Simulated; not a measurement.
# How long does CCSD(T) take for C4H2BrClF2?

C4H2BrClF2 (SMILES FC1=C(Cl)C(F)(Br)C1) has 10 atoms, and is taken here as neutral and with spin multiplicity 1. A run at the CCSD(T)/def2-SVP level (144 basis functions) needed 45 s, on 4 threads of an Arm Neoverse V1. Every run below took under a minute.

Neighbour distances include: C–Br 1.97 Å, C–Cl 1.70 Å, C–F 1.31 to 1.35 Å, C–C 1.34 to 1.56 Å. Single points, computed with an electronic-structure code. Each run used 4 threads of an Arm Neoverse V1.
- MP2 (def2-TZVPP, 304 functions; 20 frozen orbitals): 11 s; energy −3385.09947 hartree, correlation energy −1.58907 hartree
- CCSD(T) (def2-SVP, 144 functions; 20 frozen orbitals): 45 s; energy −3383.93663 hartree, correlation energy −1.32751 hartree

No ratio is drawn from the two times, since the runs differ in settings.

Another geometry was used too. Neighbour distances include: C–Br 1.95 Å, C–Cl 1.69 Å, C–F 1.32 to 1.35 Å, C–C 1.34 to 1.55 Å. Single point, run with an electronic-structure code. Settings: def2-SVP (144 functions); no search from other starts. r²SCAN-D4 took 2.6 s on 4 threads of an Arm Neoverse V1. Result: energy −3386.67687 hartree.

The CCSD(T)/def2-SVP run was launched with `dft run input.yaml --threads 4 --pin off --max-ram 7830MiB --events-out events.jsonl --progress --plain --runs-dir runs`.

Each time is the wall time of a single run on a shared host, where other jobs can slow it. The times of the program are those of a development build of December 2026. Unless noted, its times include a search for a lower state from other starts. Results belong to these settings; their convergence is not shown here.
